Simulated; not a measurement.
# What CAM-B3LYP and PBE0 cost for WH6OCl2

WH6OCl2 has 10 atoms, and is taken here as neutral and with spin multiplicity 1. A geometry optimisation at the PBE0-D4/def2-SVP level (112 basis functions) took 87 s, on 2 threads of an AMD EPYC 7B13 (Zen 3).

Neighbour distances at the start include: W–Cl 2.26 to 2.36 Å, W–O 1.90 Å, W–H 1.67 to 1.71 Å, O–H 0.97 Å. No bond of normal length joins WH4OCl2 and H2, which come within 2.22 Å. Geometry optimisation, run with an electronic-structure code. Settings: def2-SVP (112 functions); core potential. PBE0-D4 took 87 s on 2 threads of an AMD EPYC 7B13 (Zen 3). Result: energy −1065.62295 hartree, dipole 4.53 D.

Neighbour distances at the start include: W–Cl 2.35 to 2.36 Å, W–O 1.82 Å, W–H 1.66 to 1.70 Å, O–H 0.97 Å. No bond of normal length joins WH4OCl2 and H2, which come within 2.14 Å. Geometry optimisation, run with an electronic-structure code. Settings: def2-SVP (112 functions); core potential. CAM-B3LYP-D4 took 47 s on 4 threads of an Arm Neoverse V2. Result: energy −1065.95915 hartree, dipole 4.22 D.

The PBE0-D4 run was launched with `dft run input.yaml --threads 2 --pin off --max-ram 3072MiB --backend cpu --events-out ev --progress --plain --runs-dir out`.

Times are wall-clock times, each measured once on a shared host, where other jobs can slow it. The times of the program are those of a development build of December 2026. Unless noted, its times include a search for a lower state from other starts. The results hold for the settings shown, and need not be converged.
